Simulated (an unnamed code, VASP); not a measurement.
# What PBE and HSE06 cost for TlH

The system is a crystal of composition TlH. A run at the HSE06 level (2 atoms, 4×4×4 k mesh) needed 3.9 min in VASP, with 1 MPI rank on an Intel Xeon Platinum 8488C (Sapphire Rapids).

Cell: 2 atoms, space group F-43m, edges of 3.847 Å, angles of 60°, 20.13 Å³ per atom. Single points, run with VASP 6.6.1. Settings: plane waves to 520 eV with PAW (H, Tl_d); no spin polarisation. Each one ran with 1 MPI rank on an Intel Xeon Platinum 8488C (Sapphire Rapids).

| Method | k mesh | Gap (eV) | Pressure (GPa) | Wall time | Notes |
| --- | --- | --- | --- | --- | --- |
| PBE | 6×6×6 | none | 1.9 | 12 s |  |
| r²SCAN | 6×6×6 | none | 0.8 | 40 s | also fields on a grid |
| HSE06 | 4×4×4 | none | 3.7 | 3.9 min |  |

No ratio to PBE is drawn for r²SCAN or HSE06, since the runs differ in settings. The times of r²SCAN and HSE06 include a first step with PBE, which took 9.7 s and 6.9 s.

Starting cell: 2 atoms, space group F-43m, edges of 3.957 Å, angles of 60°, 21.90 Å³ per atom. Relaxation of cell and atoms, computed with the unnamed code. Settings: plane waves to 500 eV with PAW; an 8×8×8 k mesh; no spin polarisation; r²SCAN. Result: relaxed volume 20.13 Å³/atom, no gap.

Each step of the HSE06 run was launched with `mpirun -np 1 vasp_std > vasp.out`.

Times are wall-clock times, each measured once on a host shared with other jobs, which makes it rough. The 4×4×4 mesh is coarse, and a denser one would cost more. Results belong to these settings; their convergence is not shown here.
